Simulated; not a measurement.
# Timings for CaGa15O24: PBE, HSE06 and more

The system is a supercell of composition CaGa15O24 with a charge of +1 per cell. A run at the HSE06 level (40 atoms, 1×1×1 shifted k mesh) finished in 89 s, on 8 threads of an Intel Xeon 6975P-C (Granite Rapids), building on an earlier run. Every run below took under five minutes.

Cell: 40 atoms, edges of 5.399, 10.798 and 10.798 Å, angles of 55.9°, 10.06 Å³ per atom. Single points with forces, run with an electronic-structure code. Settings: a 1×1×1 shifted k mesh; spin-polarised; total moment held. Each one ran with 8 threads of an Intel Xeon 6975P-C (Granite Rapids).

| Method | Basis | Gap (eV) | Largest force (eV/Å) | Net moment (μB) | Wall time | Notes |
| --- | --- | --- | --- | --- | --- | --- |
| PBE | PAW (an earlier set), 550 eV | 0.13 | 0.021 | 2.00 | 7.2 s |  |
| r²SCAN | PAW (an earlier set), 500 eV | 0.20 | 0.343 | 2.00 | 9.4 s |  |
| HSE06 | PAW (an earlier set), 420 eV | 0.75 | 0.925 | 2.00 | 89 s | started from an earlier run; also populations, field gradients and analysis of states |

No ratio to PBE is drawn for r²SCAN or HSE06, since the runs differ in settings. At one k point in this cell, the results of HSE06 may be off.

The HSE06 run was launched with `dft run input.yaml --threads 8 --pin off --max-ram 19783MiB --backend cpu --events-out ev --progress --plain --runs-dir out`.

Each time is the wall time of a single run on a host shared with other jobs, which makes it rough. The program was a development build of December 2026, and later builds may differ in speed. With spin, its times can include a search for a lower state. Gaps lie between the cell's highest filled and lowest empty level on the k mesh. The 1×1×1 mesh is coarse, and a denser one would cost more. Results belong to these settings; their convergence is not shown here.
